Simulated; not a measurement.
# The cost of calculations on RbK

The system is a crystal of composition RbK. A run at the r²SCAN level (2 atoms, 12×12×6 k mesh) needed 16 s, on 1 thread of an Intel Xeon Platinum 8488C (Sapphire Rapids). Every run below took under a minute.

Cell: 2 atoms, space group P-6m2, edges of 4.885, 4.885 and 7.984 Å, angles of 90°, 90° and 120°, 82.50 Å³ per atom. Single points with forces and stress, computed with an electronic-structure code. Settings: a 12×12×6 k mesh; no spin polarisation. Each run used 1 thread of an Intel Xeon Platinum 8488C (Sapphire Rapids).
- PBE (plane waves to 420 eV with PAW; also bands on a path, DOS, Bader charges, populations and fields on a grid): 35 s; no gap, pressure 0.0 GPa
- r²SCAN (plane waves to 500 eV with PAW): 16 s; no gap, pressure 0.1 GPa

No ratio is drawn from the two times, since the runs differ in settings.

The r²SCAN run was launched with `dft run input.yaml --threads 1 --pin off --max-ram 2560MiB --backend cpu --events-out ev --progress --plain --runs-dir out`.

Each time is the wall time of a single run on a shared host, where other jobs can slow it. The program was a development build of December 2026, and later builds may differ in speed. The results hold for the settings shown, and need not be converged.
